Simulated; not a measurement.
GaSi2H5F at 2 levels of theory: results, times and hardware

GaSi2H5F (SMILES [F][Ga+][SiH2][SiH3]) has 9 atoms, and is taken here with a charge of +1 and with spin multiplicity 1. A run at the r²SCAN-D4/def2-SVP level (107 basis functions) took 2.0 s, on 2 threads of an Arm Neoverse V2.

Neighbour distances: Ga–Si 2.83 Å, Ga–F 1.75 Å, Si–Si 2.42 Å, Si–H 1.46 to 1.48 Å. Single points, run with an electronic-structure code. Each run used 2 threads of an Arm Neoverse V2.

Method     Basis                     Energy (hartree)  HOMO–LUMO gap (eV)  Wall time  Notes
r²SCAN-D4  def2-SVP (107 functions)  −2605.81257       3.92                2.0 s      no search from other starts
HF         STO-3G (46 functions)     −2572.84769       –                   0.30 s

No ratio is drawn from the two times, since the runs differ in settings.

The r²SCAN-D4/def2-SVP run was launched with:
    dft run input.yaml --threads 2 --pin off --max-ram 4350MiB --events-out events.jsonl --progress --plain --runs-dir runs

Each time is the wall time of a single run on a host shared with other jobs, which makes it rough. The times of the program are those of a development build of December 2026. Unless noted, its times include a search for a lower state from other starts. The results hold for the settings shown, and need not be converged.
